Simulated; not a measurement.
What PBE and CCSD(T) cost for PHSe

PHSe has 3 atoms, and is taken here with a charge of +1 and with spin multiplicity 2. A run at the CCSD(T)/def2-QZVPP level (189 basis functions) took 36 min, on 1 thread of an Arm Neoverse V1.

Neighbour distances: P–Se 2.16 Å, P–H 1.43 Å. Single points, run with an electronic-structure code.

Method   Basis                       Energy (hartree)  Correlation energy (hartree)  Wall time  Hardware                                            Notes
BLYP     def2-QZVPP (189 functions)  −2743.29618       –                             25 s       1 thread, Arm Neoverse V1                           unrestricted
PBE      def2-QZVPP (189 functions)  −2742.72956       –                             6.0 s      1 thread, Arm Neoverse V1                           unrestricted
B97M-V   def2-QZVPP (189 functions)  −2742.70780       –                             28 s       1 thread, Arm Neoverse V1                           unrestricted
r²SCAN   def2-QZVPP (189 functions)  −2743.19887       –                             18 s       1 thread, Arm Neoverse V1                           unrestricted
HF       def2-QZVPP (189 functions)  −2740.93325       –                             35 s       1 thread, Arm Neoverse V1                           unrestricted
B3LYP    def2-QZVPP (189 functions)  −2743.29499       –                             12 s       1 thread, Arm Neoverse V1                           unrestricted
PBE0     def2-QZVPP (189 functions)  −2742.82121       –                             13 s       1 thread, Arm Neoverse V1                           unrestricted
ωB97M-V  def2-QZVPP (189 functions)  −2743.07610       –                             42 s       1 thread, Arm Neoverse V1                           unrestricted
B2PLYP   def2-QZVPP (189 functions)  −2742.70346       –                             30 s       1 thread, Arm Neoverse V1                           19 frozen orbitals; unrestricted
CCSD(T)  def2-TZVPP (104 functions)  −2741.17455       −0.31375                      9.5 s      1 × NVIDIA H100 + 2 threads, AMD EPYC 7R13 (Zen 3)  19 frozen orbitals; restricted open-shell
CCSD(T)  def2-QZVPP (189 functions)  −2741.25039       −0.33253                      36 min     1 thread, Arm Neoverse V1                           19 frozen orbitals; restricted open-shell

No ratio to PBE/def2-QZVPP is drawn for the higher levels, because of different hardware or settings or searches for a lower state. ⟨S²⟩ of the unrestricted determinant reaches 1.33, against 0.75 for a pure spin state. The T1 diagnostic reaches 0.047, so coupled cluster is less dependable here than usual.

The CCSD(T)/def2-QZVPP run was launched with:
    dft run in.yaml --threads 1 --pin off --events-out ev --progress --plain --max-ram 2393MiB

Each time is the wall time of a single run on a host shared with other jobs, which makes it rough. Other jobs may have used the GPU too. The times of the program are those of a development build of December 2026. Unless noted, its times include a search for a lower state from other starts. Results belong to these settings; their convergence is not shown here.
